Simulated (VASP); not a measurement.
# Li2GeO6F: results and run times by method

The system is a crystal of composition Li2GeO6F. A run at the PBE0 level (10 atoms, 3×3×3 k mesh) took 52 min in VASP, with 1 MPI rank on an AMD EPYC (Zen 4).

Cell: 10 atoms, space group R3, edges of 4.665, 4.665 and 5.211 Å, angles of 116.6°, 116.6° and 60°, 8.41 Å³ per atom. Single points with forces and stress, computed with VASP 6.6.1. Settings: no spin polarisation.

| Method | Basis | k mesh | Gap (eV) | Pressure (GPa) | Largest force (eV/Å) | Wall time | Hardware | Notes |
| --- | --- | --- | --- | --- | --- | --- | --- | --- |
| PBE | PAW (F, Ge_d, Li_sv, O), 750 eV | 6×6×6 | none | 36.9 | 3.538 | 4.1 min | 1 MPI rank, Intel Xeon (Emerald Rapids) |  |
| PBE0 | PAW (F, Ge_d, Li_sv, O), 650 eV | 3×3×3 | none | 28.9 | 3.076 | 52 min | 1 MPI rank, AMD EPYC (Zen 4) | PRECFOCK = Fast; also fields on a grid |

No cost ratio is given, since the runs differ in hardware and settings. The forces show that the atoms are well away from equilibrium. The time of PBE0 includes a first step with PBE, which took 54 s.

Each step of the PBE0 run was launched with `mpirun -np 1 vasp_std > vasp.out`.

Each time is the wall time of a single run on a shared host, where other jobs can slow it. The 3×3×3 mesh is coarse, and a denser one would cost more. The results hold for the settings shown, and need not be converged.
